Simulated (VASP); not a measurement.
# Sn (Fd-3m) in VASP: further runs

One crystal, Sn, is run at these levels: PBEsol, PBE, LDA; tasks: elastic constants, optimise, phonons.

Program: VASP 6.6.1. These are calculated values, not measurements. Logs are shortened: lines on timing, memory, paths and dates and some standing lists are left out, and cuts for length are marked.

### 1 The structure

Symmetry: Fd-3m, No. 227, cubic system. The conventional cell has a = 6.467 Å, b = 6.467 Å, c = 6.467 Å, α = 90.00°, β = 90.00°, γ = 90.00°. Sn (site symmetry -43m) has 4 Sn at 2.80 Å as nearest neighbours.

This isn't the form of Sn at room conditions, which is tetragonal (white tin).

### 2 Elastic constants, PBEsol

File INCAR:

```
SYSTEM = Sn
PREC = Accurate ; ENCUT = 600
EDIFF = 1E-8 ; ISMEAR = -1
SIGMA = 0.05 ; LREAL = .FALSE.
LASPH = .TRUE. ; NELM = 80
ALGO = Normal ; ISIF = 3
LWAVE = .FALSE. ; LCHARG = .FALSE.
GGA = PS ; NBANDS = 21
IBRION = 6 ; NFREE = 2
POTIM = 0.015 ; NSW = 1
```

File KPOINTS:

```
Automatic mesh
0
G
  5 5 5
  0 0 0
```

File POSCAR:

```
Sn
1.0
    0.0000000000      3.2333428000      3.2333428000
    3.2333428000      0.0000000000      3.2333428000
    3.2333428000      3.2333428000      0.0000000000
Sn
2
Direct
    0.7500000000      0.7500000000      0.7500000000
    0.5000000000      0.5000000000      0.5000000000
```

Potentials or basis: VASP PAW PBE potentials, release 64 (Sn_d).

Run with:

```
cat potpaw_PBE.64/Sn_d/POTCAR > POTCAR
mpirun -np 1 vasp_std > vasp.out
```

OUTCAR:

```text
SYSTEM = Sn
   PREC = Accurate
   ENCUT = 600
   EDIFF = 1E-8
   ISMEAR = -1
   LREAL = .FALSE.
   LASPH = .TRUE.
   NELM = 80
   ISIF = 3
   GGA = PS
   IBRION = 6
   NFREE = 2
   POTIM = 0.015
   NSW = 1

 ion  position               nearest neighbor table
   1  0.750  0.750  0.750-   2 2.80   2 2.80   2 2.80   2 2.80
   2  0.500  0.500  0.500-   1 2.80   1 2.80   1 2.80   1 2.80

  LATTYP: Found a face centered cubic cell.
 ALAT       =     6.4666856000

  Lattice vectors:

 A1 = (   0.0000000000,   3.2333428000,   3.2333428000)
 A2 = (   3.2333428000,   0.0000000000,   3.2333428000)
 A3 = (   3.2333428000,   3.2333428000,   0.0000000000)

Analysis of symmetry for initial positions (statically):
=====================================================================
 Subroutine PRICEL returns:
 Original cell was already a primitive cell.

 Routine SETGRP: Setting up the symmetry group for a
 face centered cubic supercell.

 Subroutine GETGRP returns: Found 48 space group operations
 (whereof 24 operations were pure point group operations)
 out of a pool of 48 trial point group operations.

The static configuration has the point symmetry T_d .
 The point group associated with its full space group is O_h .

Analysis of symmetry for dynamics (positions and initial velocities):
=====================================================================
 Subroutine PRICEL returns:
 Original cell was already a primitive cell.

 Routine SETGRP: Setting up the symmetry group for a
 face centered cubic supercell.

 Subroutine GETGRP returns: Found 48 space group operations
 (whereof 24 operations were pure point group operations)
 out of a pool of 48 trial point group operations.

The dynamic configuration has the point symmetry T_d .
 The point group associated with its full space group is O_h .

 Subroutine INISYM returns: Found 48 space group operations
 (whereof 24 operations are pure point group operations),
 and found     1 'primitive' translations

----------------------------------------------------------------------------------------

                                     Primitive cell

  volume of cell :      67.6060

  direct lattice vectors                    reciprocal lattice vectors
     0.000000000  3.233342800  3.233342800    -0.154638723  0.154638723  0.154638723
     3.233342800  0.000000000  3.233342800     0.154638723 -0.154638723  0.154638723
     3.233342800  3.233342800  0.000000000     0.154638723  0.154638723 -0.154638723

  length of vectors
     4.572637240  4.572637240  4.572637240     0.267842124  0.267842124  0.267842124

  position of ions in fractional coordinates (direct lattice)
     0.750000000  0.750000000  0.750000000
     0.500000000  0.500000000  0.500000000

  ion indices of the primitive-cell ions
   primitive index   ion index
                 1           1
                 2           2

----------------------------------------------------------------------------------------

 KPOINTS: Automatic mesh

Automatic generation of k-mesh.
 Grid dimensions read from file:
 generate k-points for:    5    5    5
[... 89 lines left out ...]

 number of electron      28.0000005 magnetization

 Free energy of the ion-electron system (eV)
  ---------------------------------------------------
  ext. energy  EPLUGINS =         0.00000000
  ---------------------------------------------------
  free energy    TOTEN  =        -8.37585672 eV

  energy without entropy =       -8.37182245  energy(sigma->0) =       -8.37383958

------------------------ aborting loop because EDIFF is reached ----------------------------------------

  FORCE on cell =-STRESS in cart. coord.  units (eV):
  Direction    XX          YY          ZZ          XY          YZ          ZX
  --------------------------------------------------------------------------------------
  -------------------------------------------------------------------------------------
  Total        0.7298129      0.7298129      0.7298129      0.0000000      0.0000000      0.0000000
  in kB       17.2956490     17.2956490     17.2956490      0.0000000      0.0000000      0.0000000
  external PRESSURE =      17.2956490 kB  Pullay stress =       0.0000000 kB
[... 89 lines left out ...]
  FREE ENERGIE OF THE ION-ELECTRON SYSTEM (eV)
  ---------------------------------------------------
  free  energy   TOTEN  =        -8.3615569947 eV

  energy  without entropy=       -8.3574664985  energy(sigma->0) =       -8.35951175

[... ionic steps 4 to 12 ...]

--------------------------------------- Ionic step       13  -------------------------------------------

 number of electron      28.0000004 magnetization

------------------------ aborting loop because EDIFF is reached ----------------------------------------
[... 67 lines left out ...]
--------------------------------------- Ionic step       15  -------------------------------------------

 number of electron      28.0000004 magnetization

 Free energy of the ion-electron system (eV)
  ---------------------------------------------------
  ext. energy  EPLUGINS =         0.00000000
  ---------------------------------------------------
  free energy    TOTEN  =        -8.37500680 eV

  energy without entropy =       -8.37104642  energy(sigma->0) =       -8.37302661

 E-fermi :   5.5699     XC(G=0):  -9.1021

 val. band max:        5.1526847331   @ k =   0.2000   0.0000   0.0000
 cond. band min:       5.6177008159   @ k =   0.0000   0.4000   0.0000
 fundamental gap:      0.4650160828
 Fermi energy:         5.5699379791

 k-point     1 :       0.0000    0.0000    0.0000
  band No.  band energies     occupation
      1     -16.0039      2.00000
      2     -15.9987      2.00000
      3     -15.9933      2.00000
      4     -15.9371      2.00000
      5     -15.9371      2.00000
      6     -15.6183      2.00000
[... 565 lines left out ...]
     20      14.1065      0.00000
     21      16.3015      0.00000

 [... further k-points ...]

------------------------ aborting loop because EDIFF is reached ----------------------------------------

  FORCE on cell =-STRESS in cart. coord.  units (eV):
  Direction    XX          YY          ZZ          XY          YZ          ZX
  --------------------------------------------------------------------------------------
  -------------------------------------------------------------------------------------
  Total        0.7265103      0.7316073      0.7316073      0.0000000      0.1585132      0.0000000
  in kB       17.2173824     17.3381738     17.3381738      0.0000000      3.7565647      0.0000000
  external PRESSURE =      17.2979100 kB  Pullay stress =       0.0000000 kB
[... 17 lines left out ...]
  FREE ENERGIE OF THE ION-ELECTRON SYSTEM (eV)
  ---------------------------------------------------
  free  energy   TOTEN  =        -8.3750068020 eV

  energy  without entropy=       -8.3710464207  energy(sigma->0) =       -8.37302661

 INTERNAL STRAIN TENSORS FROM STRAINED CELLS
 ============================================

 INTERNAL STRAIN TENSOR FOR ION    1 for displacements in x,y,z  (eV/Angst):
          X           Y           Z          XY          YZ          ZX
  --------------------------------------------------------------------------------
  x    -0.00000     0.00000     0.00000     0.00000   -10.46879     0.00000
  y     0.00000    -0.00000     0.00000     0.00000     0.00000   -10.46958
  z     0.00000     0.00000     0.00000   -10.47116     0.00000     0.00000

 INTERNAL STRAIN TENSORS FROM DISPLACED ATOMS
 ============================================

 INTERNAL STRAIN TENSOR FOR ION    1 for displacements in x,y,z  (eV/Angst):
          X           Y           Z          XY          YZ          ZX
  --------------------------------------------------------------------------------
  x    -0.00000     0.00000     0.00000     0.00000   -10.57310     0.00000
  y     0.00000     0.00000     0.00000     0.00000     0.00000   -10.57310
  z     0.00000     0.00000    -0.00000   -10.57310     0.00000     0.00000

 INTERNAL STRAIN TENSOR FOR ION    2 for displacements in x,y,z  (eV/Angst):
          X           Y           Z          XY          YZ          ZX
  --------------------------------------------------------------------------------
  x     0.00000     0.00000     0.00000    -0.00000    10.57310     0.00000
  y     0.00000    -0.00000     0.00000     0.00000    -0.00000    10.57310
  z     0.00000     0.00000     0.00000    10.57310     0.00000    -0.00000

 Eigenvectors and eigenvalues of the dynamical matrix
 ----------------------------------------------------

   1 f  =    5.576359 THz    35.037299 2PiTHz  186.007326 cm-1    23.061959 meV
             X         Y         Z           dx          dy          dz
      4.850014  4.850014  4.850014     0.000000   -0.707107    0.000000
      3.233343  3.233343  3.233343     0.000000    0.707107    0.000000
[... 21 lines left out ...]
   6 f  =    0.000000 THz     0.000000 2PiTHz    0.000000 cm-1     0.000000 meV
             X         Y         Z           dx          dy          dz
      4.850014  4.850014  4.850014     0.000000    0.000000    0.707107
      3.233343  3.233343  3.233343     0.000000    0.000000    0.707107

--------------------------------------------------------------------------------------------------------

 ELASTIC MODULI CONTR FROM IONIC RELAXATION (kBar)
 Direction    XX          YY          ZZ          XY          YZ          ZX
 --------------------------------------------------------------------------------
 XX          -0.0000      0.0000      0.0000      0.0000     -0.0000      0.0000
 YY           0.0000     -0.0000      0.0000      0.0000     -0.0000      0.0000
 ZZ           0.0000      0.0000     -0.0000     -0.0000      0.0000      0.0000
 XY           0.0000      0.0000     -0.0000   -350.8108      0.0000      0.0000
 YZ          -0.0000     -0.0000      0.0000      0.0000   -350.8108      0.0000
 ZX           0.0000      0.0000      0.0000      0.0000      0.0000   -350.8108
 --------------------------------------------------------------------------------

 TOTAL ELASTIC MODULI (kBar)
 Direction    XX          YY          ZZ          XY          YZ          ZX
 --------------------------------------------------------------------------------
 XX         684.1250    377.2862    377.2862     -0.0000     -0.0000      0.0000
 YY         377.2862    684.1250    377.2862      0.0000      0.0000      0.0000
 ZZ         377.2862    377.2862    684.1250     -0.0000     -0.0000     -0.0000
 XY          -0.0000      0.0000     -0.0000     92.0696      0.0000      0.0000
 YZ          -0.0000      0.0000     -0.0000      0.0000     92.0696      0.0000
 ZX           0.0000      0.0000     -0.0000      0.0000      0.0000     92.0696
 --------------------------------------------------------------------------------
```

Run time: 9.3 min. Hardware: 1 thread of Intel Xeon Platinum 8259CL at 2.50GHz (Skylake/Cascade Lake), shared host; peak memory 0.29 GiB.

Results:

```yaml
Elastic_constants_C11_C12_C44: 70, 39, 9 GPa
Voigt_bulk_modulus: 50 GPa
Highest_phonon_frequency_at_Γ: 186 cm⁻¹
```

Phonon frequencies in cm⁻¹ (negative: imaginary):
```
              q point        frequencies
(0.000, 0.000, 0.000)  0 0 0 186 186 186
```

Elastic tensor in Voigt notation (GPa, in the Cartesian axes of the cell as first typed):
```
70 39 39  0  0  0
39 70 39  0  0  0
39 39 70  0  0  0
 0  0  0  9  0  0
 0  0  0  0  9  0
 0  0  0  0  0  9
```

Clamped-ion elastic tensor (GPa):
```
70 39 39  0  0  0
39 70 39  0  0  0
39 39 70  0  0  0
 0  0  0 44  0  0
 0  0  0  0 44  0
 0  0  0  0  0 44
```

Pressure term: the cell is under a pressure of 1.7 GPa, the mean of the first three numbers on OUTCAR's first "in kB" line. With IBRION = 6, VASP's tables follow a convention in which the nine constants of the upper-left block (C11, C12, …, C33) lack the cell's pressure, while stability, moduli and sound speeds follow from the slopes of stress against strain, which include it. So 1.7 GPa was added to those nine, and the others, such as C44, are unchanged. That makes C11 70 GPa in place of 68, and the Voigt bulk modulus 50 GPa in place of 48. The table in the OUTCAR excerpt is as VASP printed it.

Caveat: the cell is under stress, which shifts elastic constants; the PAW data sets were made with another functional, which shifts forces and pressure a little.

### 3 Optimise, PBE (optimised input for scf)

File INCAR:

```
PREC = Accurate ; ENCUT = 520
EDIFF = 1E-7 ; ISMEAR = 1
SIGMA = 0.1 ; LREAL = F
LASPH = T ; ALGO = Normal
NELM = 100 ; ISIF = 2
LWAVE = F ; LCHARG = F
```

File KPOINTS:

```
k-points
0
Gamma
  6 6 6
```

File POSCAR:

```
Sn
1.0
    0.0000000000      3.2333428000      3.2333428000
    3.2333428000      0.0000000000      3.2333428000
    3.2333428000      3.2333428000      0.0000000000
Sn
2
Direct
    0.7509310000      0.7501920000      0.7492200000
    0.5042090000      0.4979520000      0.4995880000
```

Potentials or basis: VASP PAW PBE potentials, release 64 (Sn_d).

Run with:

```
cat potpaw_PBE.64/Sn_d/POTCAR > POTCAR
mpirun -np 1 vasp_std > vasp.out
```

Run time: 21 min. Hardware: 1 thread of AMD EPYC 9R45 (Zen 5), shared host.

Caveat: least setting not reached in the range.

### 4 Phonons, PBEsol

File INCAR:

```
SYSTEM = Sn
ALGO = Normal
EDIFF = 1E-8
ENCUT = 520
GGA = PS
IBRION = 8
ISIF = 2
ISMEAR = -1
LASPH = .True.
LCHARG = .True.
LREAL = .False.
LWAVE = .False.
NELM = 60
NSW = 1
PREC = Accurate
SIGMA = 0.05
```

File KPOINTS:

```
k-points
0
Gamma
  6 6 6
  0 0 0
```

File POSCAR:

```
Sn
1.0
    0.0000000000      3.2333428000      3.2333428000
    3.2333428000      0.0000000000      3.2333428000
    3.2333428000      3.2333428000      0.0000000000
Sn
2
Direct
    0.7500000000      0.7500000000      0.7500000000
    0.5000000000      0.5000000000      0.5000000000
```

Potentials or basis: VASP PAW PBE potentials, release 64 (Sn_d).

Run with:

```
cat potpaw_PBE.64/Sn_d/POTCAR > POTCAR
mpirun -np 1 vasp_std > vasp.out
```

OUTCAR:

```text
SYSTEM = Sn
   EDIFF = 1E-8
   ENCUT = 520
   GGA = PS
   IBRION = 8
   ISIF = 2
   ISMEAR = -1
   LASPH = .True.
   LREAL = .False.
   NELM = 60
   NSW = 1
   PREC = Accurate

 ion  position               nearest neighbor table
   1  0.750  0.750  0.750-   2 2.80   2 2.80   2 2.80   2 2.80
   2  0.500  0.500  0.500-   1 2.80   1 2.80   1 2.80   1 2.80

  LATTYP: Found a face centered cubic cell.
 ALAT       =     6.4666856000

  Lattice vectors:

 A1 = (   0.0000000000,   3.2333428000,   3.2333428000)
 A2 = (   3.2333428000,   0.0000000000,   3.2333428000)
 A3 = (   3.2333428000,   3.2333428000,   0.0000000000)

Analysis of symmetry for initial positions (statically):
=====================================================================
 Subroutine PRICEL returns:
 Original cell was already a primitive cell.

[... 552 lines left out ...]
------------------------ aborting loop because EDIFF is reached ----------------------------------------

 INTERNAL STRAIN TENSOR  FOR ION    1  DIRECTION 1   (eV/Angst):
 -----------------------------------------------------------------------------
     0.02433  0.00000  0.00000
     0.00000 -0.01039 -9.39495
     0.00000 -9.39495 -0.01039

 INTERNAL STRAIN TENSOR FOR ION    2 for displacements in x,y,z  (eV/Angst):
          X           Y           Z          XY          YZ          ZX
  --------------------------------------------------------------------------------
  x     0.00000     0.00000     0.00000     0.00000     9.39495     0.00000
  y    -0.00000     0.00000    -0.00000     0.00000     0.00000     9.39495
  z     0.00000     0.00000     0.00000     9.39495     0.00000     0.00000

 SECOND DERIVATIVES (NOT SYMMETRIZED)
 ------------------------------------
               1X          1Y          1Z          2X          2Y          2Z
  1X    -8.034777    0.000000    0.000000    8.034777    0.000000    0.000000
  1Y     0.000000   -8.034777    0.000000    0.000000    8.034777    0.000000
  1Z     0.000000    0.000000   -8.034777    0.000000    0.000000    8.034777
  2X     8.034777    0.000000    0.000000   -8.034777    0.000000    0.000000
  2Y     0.000000    8.034777    0.000000    0.000000   -8.034777    0.000000
  2Z     0.000000    0.000000    8.034777    0.000000    0.000000   -8.034777

 Eigenvectors and eigenvalues of the dynamical matrix
 ----------------------------------------------------

   1 f  =    5.751869 THz    36.140058 2PiTHz  191.861692 cm-1    23.787807 meV
             X         Y         Z           dx          dy          dz
      4.850014  4.850014  4.850014     0.000000   -0.707107    0.000000
      3.233343  3.233343  3.233343     0.000000    0.707107    0.000000
[... 21 lines left out ...]
   6 f  =    0.000000 THz     0.000000 2PiTHz    0.000000 cm-1     0.000000 meV
             X         Y         Z           dx          dy          dz
      4.850014  4.850014  4.850014     0.000000    0.000000    0.707107
      3.233343  3.233343  3.233343     0.000000    0.000000    0.707107

--------------------------------------------------------------------------------------------------------

 ELASTIC MODULI CONTR FROM IONIC RELAXATION (kBar)
 Direction    XX          YY          ZZ          XY          YZ          ZX
 --------------------------------------------------------------------------------
 XX          -0.0000      0.0000     -0.0000      0.0000      0.0000      0.0000
 YY           0.0000     -0.0000     -0.0000      0.0000     -0.0000      0.0000
 ZZ          -0.0000     -0.0000     -0.0000      0.0000     -0.0000      0.0000
 XY           0.0000      0.0000      0.0000   -260.3398      0.0000      0.0000
 YZ           0.0000     -0.0000     -0.0000      0.0000   -260.3398      0.0000
 ZX           0.0000      0.0000      0.0000      0.0000      0.0000   -260.3398
 --------------------------------------------------------------------------------
```

It took 4.4 min on 1 thread of AMD EPYC 7R13, shared host; peak memory 0.27 GiB.

What came out:

```yaml
Highest_phonon_frequency_at_Γ: 192 cm⁻¹
```

Phonon frequencies in cm⁻¹ (negative: imaginary):
| q point | frequencies |
| --- | --- |
| (0.000, 0.000, 0.000) | 0 0 0 192 192 192 |

Caveat: the atoms weren't relaxed first, which shifts response properties; the PAW data sets were made with another functional, which shifts forces and pressure a little.

(Part 1 of 2 ends here.)
